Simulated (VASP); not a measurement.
# What PBE and HSE06 cost for ZrAs2S2

The system is an interface cell of composition ZrAs2S2. A run at the HSE06 level (5 atoms, 6×6×1 k mesh) finished in 34 min in VASP, with 1 MPI rank on an AMD EPYC (Zen 5).

Cell: 5 atoms, edges of 3.619, 3.619 and 22.500 Å, angles of 90°, 90° and 120°. Single points with forces and stress, run with VASP 6.6.1. Settings: no spin polarisation.

| Method | Basis | k mesh | Gap (eV) | Largest force (eV/Å) | Wall time | Hardware | Notes |
| --- | --- | --- | --- | --- | --- | --- | --- |
| PBE | PAW (As, S, Zr_sv), 400 eV | 12×12×1 | 0.30 | 0.482 | 2.6 min | 1 MPI rank, Intel Xeon Platinum 8481C (Sapphire Rapids) |  |
| r²SCAN+rVV10 | PAW (As, S, Zr_sv), 440 eV | 12×12×1 | 0.49 | 0.090 | 11 min | 1 MPI rank, AMD EPYC (Zen 5) | also fields on a grid |
| HSE06 | PAW (As, S, Zr_sv), 400 eV | 6×6×1 | 0.86 | 0.179 | 34 min | 1 MPI rank, AMD EPYC (Zen 5) |  |

No ratio to PBE is drawn for r²SCAN+rVV10 or HSE06, since the runs differ in hardware and settings. The times of r²SCAN+rVV10 and HSE06 include a first step with PBE, which took 2.4 min and 41 s.

Each step of the HSE06 run was launched with `mpirun -np 1 vasp_std > vasp.out`.

Times are wall-clock times, each measured once on a shared host, where other jobs can slow it. Gaps lie between the cell's highest filled and lowest empty level on the k mesh. Results belong to these settings; their convergence is not shown here.
